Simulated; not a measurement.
# LiSr7Sn8O23: results and run times by method

The system is a supercell of composition LiSr7Sn8O23 with a charge of +1 per cell. A run at the HSE06 level (39 atoms, 1×1×1 shifted k mesh) finished in 12 s, on one NVIDIA GB300 GPU and 8 threads of an Arm Neoverse V2.

Cell: 39 atoms, edges of 8.117 Å, angles of 90°, 13.71 Å³ per atom. Single point with forces, populations and analysis of states, run with an electronic-structure code. Settings: plane waves to 420 eV with PAW; a 1×1×1 shifted k mesh; no spin polarisation; symmetry off. HSE06 took 12 s on one NVIDIA GB300 GPU and 8 threads of an Arm Neoverse V2. Result: gap 3.86 eV, largest force 0.289 eV/Å.

Starting cell: 39 atoms, edges of 8.117 Å, angles of 90°, 13.71 Å³ per atom. Its atoms' positions may differ from those above. Relaxation of the atoms, run with an electronic-structure code. Further output: populations. Settings: plane waves to 420 eV with PAW; a 1×1×1 shifted k mesh; no spin polarisation; symmetry off. PBEsol took 17 s on one NVIDIA GB300 GPU and 8 threads of an Arm Neoverse V2. Result: gap 2.31 eV.

The HSE06 run was launched with `dft run in.yaml --threads 8 --pin off --max-ram 118750MiB --runs-dir r --events-out ev --progress --plain --backend cuda --devices 0,`.

Each time is the wall time of a single run on a host shared with other jobs, which makes it rough. Other jobs may have used the GPU too. The program was a development build of December 2026, and later builds may differ in speed. Gaps lie between the cell's highest filled and lowest empty level on the k mesh. The 1×1×1 mesh is coarse, and a denser one would cost more. The results hold for the settings shown, and need not be converged.
